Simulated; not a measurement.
# PbBi: results and run times by method

The system is a crystal of composition PbBi. A run at the r²SCAN level (2 atoms, 14×14×14 k mesh) needed 59 s, on 1 thread of an Arm Neoverse V1. Every run below took under five minutes.

Cell: 2 atoms, space group Pm-3m, edges of 3.999 Å, angles of 90°, 31.97 Å³ per atom. Single points with forces, stress, bands on a path, DOS, Bader charges and populations, computed with an electronic-structure code. Settings: a 14×14×14 k mesh; no spin polarisation. Hardware for each run: 1 thread of an Arm Neoverse V1.

| Method | Basis | Gap (eV) | Pressure (GPa) | Wall time | Notes |
| --- | --- | --- | --- | --- | --- |
| PBE | PAW, 420 eV | none | 0.0 | 31 s | also fields on a grid |
| PBEsol | PAW, 420 eV | none | −2.7 | 30 s |  |
| r²SCAN | PAW, 500 eV | none | −0.9 | 59 s | also fields on a grid |

No ratio to PBE is drawn for r²SCAN, since the runs differ in settings.

The r²SCAN run was launched with `dft run input.yaml --threads 1 --pin off --max-ram 2048MiB --backend cpu --events-out ev --progress --plain --runs-dir out`.

Each time is the wall time of a single run on a shared host, where other jobs can slow it. The program was a development build of December 2026, and later builds may differ in speed. The results hold for the settings shown, and need not be converged.
